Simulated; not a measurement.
# The cost of calculations on CrBr2

CrBr2 has 3 atoms, and is taken here as neutral and with spin multiplicity 3, which need not be its ground state. A run at the PBE0-D4/def2-TZVP level (141 basis functions) needed 2.1 min, on 2 threads of an Intel Xeon Platinum 8259CL (Cascade Lake), building on an earlier run. Every run below took under five minutes.

Neighbour distances: Cr–Br 2.30 Å. Single points, computed with an electronic-structure code. Settings: def2-TZVP (141 functions); unrestricted; no search from other starts; started from an earlier run. Each run used 2 threads of an Intel Xeon Platinum 8259CL (Cascade Lake).
- PBE-D4: 88 s; energy −6191.84603 hartree
- r²SCAN-D4: 57 s; energy −6192.79812 hartree
- LC-ωPBE: 89 s; energy −6191.94108 hartree
- PBE0-D4: 2.1 min; energy −6192.03769 hartree
- r²SCANh-D4: 80 s; energy −6192.78399 hartree

No ratio to PBE-D4 is drawn for the higher levels, because of a start from an earlier run. ⟨S²⟩ of the unrestricted determinant reaches 3.01, against 2.00 for a pure spin state.

The PBE0-D4 run was launched with `dft run in.yaml --threads 2 --pin off --events-out ev --progress --plain --max-ram 4352MiB`.

Each time is the wall time of a single run on a shared host, where other jobs can slow it. The program was a development build of December 2026, and later builds may differ in speed. Results belong to these settings; their convergence is not shown here.
